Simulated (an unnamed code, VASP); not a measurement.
# The cost of calculations on KNa2F3

The system is a crystal of composition KNa2F3. A relaxation of cell and atoms at the r²SCAN+rVV10 level (6 atoms, 6×6×8 k mesh) finished in 42 min in VASP, with 1 MPI rank on an Intel Xeon.

Starting cell: 6 atoms, space group P6/mmm, edges of 5.785, 5.785 and 3.052 Å, angles of 90°, 90° and 120°, 14.74 Å³ per atom. Relaxation of cell and atoms, computed with VASP 6.6.1. Settings: plane waves to 660 eV with PAW (F, K_sv, Na_pv); a 6×6×8 k mesh; no spin polarisation. r²SCAN+rVV10 took 42 min with 1 MPI rank on an Intel Xeon. Result: relaxed volume 14.00 Å³/atom, gap 5.62 eV.

The time of r²SCAN+rVV10 includes a first relaxation with PBE, which took 4.1 min.

Starting cell: 6 atoms, space group P6/mmm, edges of 6.077, 6.077 and 3.354 Å, angles of 90°, 90° and 120°, 17.88 Å³ per atom. Relaxation of cell and atoms, computed with the unnamed code. Further output: fields on a grid. Settings: plane waves to 420 eV with PAW; a 6×6×6 k mesh; no spin polarisation; PBEsol. Result: relaxed volume 14.74 Å³/atom, gap 4.53 eV.

Each step of the r²SCAN+rVV10 run was launched with `mpirun -np 1 vasp_std > vasp.out`.

Times are wall-clock times, each measured once on a host shared with other jobs, which makes it rough. The unnamed code was a development build of December 2026. Gaps are read on the k mesh, which can miss the band edges. Results belong to these settings; their convergence is not shown here.
